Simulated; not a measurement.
# Timings for Zn28Se26: PBE, HSE06 and more

The system is a supercell of composition Zn28Se26 with a charge of −1 per cell. A run at the HSE06 level (54 atoms, 1×1×1 shifted k mesh) needed 2.6 min, on one NVIDIA H100 GPU and 2 threads of an AMD EPYC 7R13 (Zen 3), building on an earlier run. Every run below took under five minutes.

Cell: 54 atoms, edges of 12.017 Å, angles of 60°, 22.72 Å³ per atom. Single points with forces, run with an electronic-structure code. Settings: spin-polarised; total moment held. Each run used one NVIDIA H100 GPU and 2 threads of an AMD EPYC 7R13 (Zen 3).
- PBE (plane waves to 420 eV with PAW (an earlier set); 2×2×2 shifted mesh; started from an earlier run; also populations, field gradients and analysis of states): 58 s; gap 0.19 eV, largest force 0.023 eV/Å, net moment 1.00 μB
- r²SCAN (plane waves to 500 eV with PAW (an earlier set); 2×2×2 shifted mesh): 22 s; gap 0.49 eV, largest force 0.141 eV/Å, net moment 1.00 μB
- HSE06 (plane waves to 420 eV with PAW (an earlier set); 1×1×1 shifted mesh; started from an earlier run; also populations, field gradients and analysis of states): 2.6 min; largest force 0.239 eV/Å

No ratio to PBE is drawn for r²SCAN or HSE06, since the runs differ in settings. At one k point in this cell, the results of HSE06 may be off.

Each time is the wall time of a single run on a host shared with other jobs, which makes it rough. Other jobs may have used the GPU too. The times of the program are those of a development build of December 2026. With spin, its times can include a search for a lower state. Gaps lie between the cell's highest filled and lowest empty level on the k mesh. The results hold for the settings shown, and need not be converged.
